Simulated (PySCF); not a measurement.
# The cost of calculations on C3H7BO2S

C3H7BO2S (SMILES OB(O)C1CCS1) has 14 atoms, and is taken here as neutral and with spin multiplicity 1. An NMR calculation at the PBE0/pcSseg-1 level (161 basis functions) needed 14 s in PySCF, on 1 thread of an Arm Neoverse V2. Every run below took under a minute.

Neighbour distances include: C–S 1.83 to 1.86 Å, B–O 1.35 Å, C–C 1.53 to 1.54 Å, B–C 1.59 Å. NMR calculation, computed with PySCF 2.14.0 (with in-house routines). Settings: pcSseg-1 (161 functions); density fitting. PBE0 took 14 s on 1 thread of an Arm Neoverse V2. Result: mean C shielding 158.5 ppm, mean H shielding 28.47 ppm, HOMO–LUMO gap 6.15 eV.

Another geometry was used too. Neighbour distances include: C–S 1.83 to 1.84 Å, B–O 1.36 to 1.37 Å, C–C 1.53 to 1.55 Å, B–C 1.59 Å. Single point, run with PySCF 2.14.0 (with in-house routines). Settings: pcseg-1 (137 functions); density fitting. CAM-B3LYP took 6.7 s on 1 thread of an Arm Neoverse V2. Result: energy −691.92488 hartree, HOMO–LUMO gap 9.04 eV, dipole 1.51 D.

Each time is the wall time of a single run on a shared host, where other jobs can slow it. Results belong to these settings; their convergence is not shown here.
